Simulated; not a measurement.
# The cost of calculations on Li5NCl2

The system is a crystal of composition Li5NCl2. A run at the r²SCAN level (16 atoms, 4×8×3 k mesh) finished in 79 s, on 1 thread of an Arm Neoverse V1. Every run below took under five minutes.

Cell: 16 atoms, space group P2/m, edges of 6.759, 3.659 and 9.249 Å, angles of 90°, 94.9° and 90°, 14.25 Å³ per atom. Single points with forces and stress, computed with an electronic-structure code. Settings: no spin polarisation.

| Method | Basis | k mesh | Gap (eV) | Pressure (GPa) | Largest force (eV/Å) | Wall time | Hardware | Notes |
| --- | --- | --- | --- | --- | --- | --- | --- | --- |
| PBE | PAW, 420 eV | 4×6×2 | 1.99 | −0.4 | 0.106 | 11 s | 1 thread, virtual AMD Turin (Zen 5) |  |
| r²SCAN | PAW, 500 eV | 4×8×3 | 2.45 | −1.3 | 0.129 | 79 s | 1 thread, Arm Neoverse V1 | also populations and field gradients |

No cost ratio is given, since the runs differ in hardware and settings.

The r²SCAN run was launched with `dft run input.yaml --threads 1 --pin off --max-ram 2560MiB --backend cpu --events-out ev --progress --plain --runs-dir out`.

Each time is the wall time of a single run on a host shared with other jobs, which makes it rough. The times of the program are those of a development build of December 2026. Gaps are read on the k mesh, which can miss the band edges. Results belong to these settings; their convergence is not shown here.
